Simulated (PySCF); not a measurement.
# The cost of calculations on SnHCl4F

SnHCl4F has 7 atoms, and is taken here as neutral and with spin multiplicity 1. A run at the CCSD(T)/def2-SVP level (117 basis functions) needed 2.0 min in PySCF, on 2 threads of an Intel Xeon Platinum 8259CL (Cascade Lake).

Neighbour distances: Sn–Cl 2.28 to 2.31 Å, F–H 0.93 Å. No bond of normal length joins SnCl4 and HF, which come within 2.47 Å. Single points, computed with PySCF 2.14.0. Settings: density fitting; core potential. Each run used 2 threads of an Intel Xeon Platinum 8259CL (Cascade Lake).

| Method | Basis | Energy (hartree) | Correlation energy (hartree) | HOMO–LUMO gap (eV) | Dipole (D) | Wall time | Notes |
| --- | --- | --- | --- | --- | --- | --- | --- |
| PBE-D4 | def2-TZVPP (263 functions) | −2154.99748 | – | 4.10 | 1.11 | 35 s |  |
| SVWN5 | def2-TZVPP (263 functions) | −2148.95175 | – | 3.93 | 1.14 | 26 s |  |
| r²SCAN-D4 | def2-TZVPP (263 functions) | −2155.76165 | – | 4.64 | 1.14 | 44 s |  |
| B3LYP-D4 | def2-TZVPP (263 functions) | −2155.97906 | – | 5.85 | 1.15 | 21 s |  |
| PBE0-D4 | def2-TZVPP (263 functions) | −2155.15238 | – | 6.45 | 1.16 | 20 s |  |
| ωB97M-V | def2-TZVPP (263 functions) | −2155.67950 | – | 10.79 | 1.16 | 1.8 min |  |
| B2PLYP | def2-TZVPP (263 functions) | −2155.05654 | – | – | – | 23 s | 25 frozen orbitals |
| MP2 | def2-TZVPP (263 functions) | −2152.99194 | −1.33100 | – | – | 9.0 s | 25 frozen orbitals |
| CCSD(T) | def2-SVP (117 functions) | −2151.78415 | −0.89834 | – | – | 2.0 min | 25 frozen orbitals |

At the same numerical settings on the same kind of machine, ωB97M-V/def2-TZVPP took about 3.1 times as long as PBE-D4/def2-TZVPP, B2PLYP/def2-TZVPP about 0.66 times and MP2/def2-TZVPP about 0.26 times. A ratio under one can come from fewer iterations or a quieter host. No ratio to PBE-D4/def2-TZVPP is drawn for CCSD(T)/def2-SVP, since the runs differ in settings.

The CCSD(T)/def2-SVP run was launched with `python input.py`.

Times are wall-clock times, each measured once on a shared host, where other jobs can slow it. The results hold for the settings shown, and need not be converged.
